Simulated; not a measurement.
# C4H6BNS at 3 levels of theory: results, times and hardware

C4H6BNS (SMILES Bc1ncc(C)s1) has 13 atoms, and is taken here as neutral and with spin multiplicity 1. A run at the CCSD(T)/def2-SVP level (132 basis functions) took 21 s, on 2 threads of an Intel Xeon Platinum 8488C (Sapphire Rapids). Every run below took under a minute.

Neighbour distances include: C–S 1.72 to 1.78 Å, C–N 1.32 to 1.35 Å, C–C 1.39 to 1.50 Å, B–C 1.53 Å. Single points, run with an electronic-structure code. Hardware for each run: 2 threads of an Intel Xeon Platinum 8488C (Sapphire Rapids).
- MP2 (def2-TZVPP, 312 functions; 11 frozen orbitals): 14 s; energy −632.82063 hartree, correlation energy −1.12250 hartree
- CCSD(T) (def2-SVP, 132 functions; 11 frozen orbitals): 21 s; energy −632.29908 hartree, correlation energy −1.00096 hartree

No cost ratio is given, since the runs differ in settings.

Another geometry was used too. Neighbour distances include: C–S 1.72 to 1.79 Å, C–N 1.30 to 1.33 Å, C–C 1.38 to 1.48 Å, B–C 1.52 Å. Single point, computed with an electronic-structure code. Settings: def2-SVP (132 functions); no search from other starts. r²SCAN-D4 took 2.8 s on 2 threads of an Intel Xeon Platinum 8488C (Sapphire Rapids). Result: energy −633.34596 hartree, HOMO–LUMO gap 3.55 eV.

The CCSD(T)/def2-SVP run was launched with `dft run input.yaml --threads 2 --pin off --max-ram 5220MiB --events-out events.jsonl --progress --plain --runs-dir runs`.

Each time is the wall time of a single run on a shared host, where other jobs can slow it. The program was a development build of December 2026, and later builds may differ in speed. Unless noted, its times include a search for a lower state from other starts. Results belong to these settings; their convergence is not shown here.
